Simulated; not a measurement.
What HF and r²SCAN cost for CHAlNSe

CHAlNSe has 5 atoms, and is taken here as neutral and with spin multiplicity 2. A run at the r²SCAN-D4/def2-SVP level (83 basis functions) took 6.9 s, on 1 thread of an Arm Neoverse V1.

Neighbour distances include: Al–Se 2.42 Å, C–Se 1.87 Å, Al–N 1.88 Å, Al–C 2.45 Å. Single points, run with an electronic-structure code. Settings: unrestricted. Each run used 1 thread of an Arm Neoverse V1.

Method     Basis                    Energy (hartree)  Wall time  Notes
r²SCAN-D4  def2-SVP (83 functions)  −2736.88480       6.9 s      no search from other starts
HF         STO-3G (38 functions)    −2704.24062       1.8 s

No ratio is drawn from the two times, since the runs differ in settings.

The r²SCAN-D4/def2-SVP run was launched with:
    dft run input.yaml --threads 1 --pin off --max-ram 2610MiB --events-out events.jsonl --progress --plain --runs-dir runs

Each time is the wall time of a single run on a shared host, where other jobs can slow it. The program was a development build of December 2026, and later builds may differ in speed. Unless noted, its times include a search for a lower state from other starts. The results hold for the settings shown, and need not be converged.
